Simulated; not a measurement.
# What PBE and CCSD(T) cost for CNS

CNS has 3 atoms, and is taken here with a charge of −1 and with spin multiplicity 3, which need not be its ground state. A run at the CCSD(T)/def2-QZVPPD level (198 basis functions) needed 35 s, on 4 threads of an AMD EPYC 7R13 (Zen 3). Every run below took under a minute.

Neighbour distances: C–S 1.76 Å, C–N 1.23 Å. Single points, run with an electronic-structure code. Settings: unrestricted. Hardware for each run: 4 threads of an AMD EPYC 7R13 (Zen 3).

| Method | Basis | Energy (hartree) | Correlation energy (hartree) | Wall time | Notes |
| --- | --- | --- | --- | --- | --- |
| LDA | def2-TZVPPD | −488.87983 | – | 2.2 s |  |
| PBE-D4 | def2-TZVPPD | −490.76760 | – | 3.2 s |  |
| r²SCAN-D4 | def2-TZVPPD | −490.96164 | – | 3.6 s |  |
| B3LYP-D4 | def2-TZVPPD | −491.06078 | – | 1.8 s |  |
| PBE0-D4 | def2-SVPD (67 functions) | −490.55272 | – | 0.71 s |  |
| ωB97M-V | def2-TZVPPD | −490.98331 | – | 6.6 s |  |
| B2PLYP | def2-TZVPPD | −490.83851 | – | 2.4 s | 7 frozen orbitals |
| CCSD(T) | def2-TZVPPD | −490.37214 | −0.54259 | 8.8 s | 7 frozen orbitals |
| CCSD(T) | def2-QZVPPD (198 functions) | −490.41951 | −0.57545 | 35 s | 7 frozen orbitals |

No ratio to PBE-D4/def2-TZVPPD is drawn for the higher levels, because of different settings or searches for a lower state.

The CCSD(T)/def2-QZVPPD run was launched with `dft run input.yaml --threads 4 --pin off --max-ram 10240MiB --backend cpu --events-out ev --progress --plain --runs-dir out`.

Times are wall-clock times, each measured once on a host shared with other jobs, which makes it rough. The program was a development build of December 2026, and later builds may differ in speed. Unless noted, its times include a search for a lower state from other starts. The results hold for the settings shown, and need not be converged.
